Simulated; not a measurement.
C3H10MoN2O2: results and run times by method

C3H10MoN2O2 (SMILES C[N]=[Mo]([OH])(=[N]C)[O]C) has 18 atoms, and is taken here as neutral and with spin multiplicity 1. A run at the CCSD(T)/def2-TZVPP level (413 basis functions) took 31 s, on one NVIDIA H100 GPU and 4 threads of an AMD EPYC 7R13 (Zen 3). Every run below took under a minute.

Neighbour distances include: Mo–O 1.88 to 1.91 Å, Mo–N 1.73 Å, C–O 1.40 Å, C–N 1.42 Å. Single points, run with an electronic-structure code. Settings: core potential. Each run used one NVIDIA H100 GPU and 4 threads of an AMD EPYC 7R13 (Zen 3).

Method      Basis                       Energy (hartree)  Correlation energy (hartree)  HOMO–LUMO gap (eV)  Dipole (D)  Wall time  Notes
LDA         def2-TZVPP (413 functions)  −445.58649        –                             3.97                –           4.7 s
BLYP-D4     def2-TZVPP (413 functions)  −448.68278        –                             3.97                –           5.0 s
B97M-V      def2-TZVPP (413 functions)  −448.71082        –                             4.41                –           7.5 s
r²SCAN-D4   def2-TZVPP (413 functions)  −448.61269        –                             4.32                2.03        4.4 s      also forces
HSE06-D4    def2-TZVPP (413 functions)  −448.30364        –                             5.25                –           8.0 s
PBE0-D4     def2-TZVPP (413 functions)  −448.32392        –                             6.02                –           4.9 s
r²SCAN0-D4  def2-TZVPP (413 functions)  −448.47935        –                             6.25                –           5.5 s
PBE-QIDH    def2-TZVPP (413 functions)  −448.20149        –                             –                   –           4.9 s      7 frozen orbitals
MP2         def2-QZVPP (780 functions)  −447.97453        −2.19935                      –                   –           6.5 s      7 frozen orbitals
RPA@PBE     def2-TZVPP (413 functions)  −448.68595        −3.04877                      –                   –           6.0 s      7 frozen orbitals
CCSD(T)     def2-TZVPP (413 functions)  −447.86455        −2.11245                      –                   –           31 s       7 frozen orbitals

No ratio to LDA/def2-TZVPP is drawn for the higher levels, because of different settings or a GPU on a shared host.

The CCSD(T)/def2-TZVPP run was launched with:
    dft run in.yaml --threads 4 --pin off --events-out ev --progress --plain --max-ram 66560MiB --backend cuda --devices 0, --max-vram 37GiB

Each time is the wall time of a single run on a shared host, where other jobs can slow it. Other jobs may have used the GPU too. The program was a development build of December 2026, and later builds may differ in speed. Unless noted, its times include a search for a lower state from other starts. Results belong to these settings; their convergence is not shown here.
